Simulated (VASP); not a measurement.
# What r²SCAN and HSE06 cost for LaGaSiH

The system is a crystal of composition LaGaSiH. A run at the HSE06 level (4 atoms, 3×3×2 k mesh) took 5.0 min in VASP, with 1 MPI rank on an Intel Xeon Platinum 8375C (Ice Lake).

Cell: 4 atoms, space group P3m1, edges of 4.200, 4.200 and 4.856 Å, angles of 90°, 90° and 60°, 18.54 Å³ per atom. Single point with forces and stress, run with VASP 6.6.1. Settings: plane waves to 400 eV with PAW (Ga_d, H, La, Si); a 3×3×2 k mesh; no spin polarisation. HSE06 took 5.0 min with 1 MPI rank on an Intel Xeon Platinum 8375C (Ice Lake). Result: no gap, pressure −4.3 GPa, largest force 1.273 eV/Å.

The forces show that the atoms are well away from equilibrium. The time of HSE06 includes a first step with PBE, which took 9.0 s.

Another cell: 4 atoms, space group P3m1, edges of 4.147, 4.147 and 4.953 Å, angles of 90°, 90° and 60°, 18.44 Å³ per atom. Single point with forces and stress, computed with VASP 6.6.1. Settings: plane waves to 520 eV with PAW (Ga_d, H, La, Si); a 5×5×4 k mesh; no spin polarisation. r²SCAN took 5.4 min with 1 MPI rank on an AMD EPYC 7R13 (Zen 3). Result: no gap, pressure −2.4 GPa, largest force 0.913 eV/Å.

The forces show that the atoms are well away from equilibrium. The time of r²SCAN includes a first step with PBE, which took 68 s.

Each step of the HSE06 run was launched with `mpirun -np 1 vasp_std > vasp.out`.

Times are wall-clock times, each measured once on a shared host, where other jobs can slow it. The 3×3×2 mesh is coarse, and a denser one would cost more. Results belong to these settings; their convergence is not shown here.
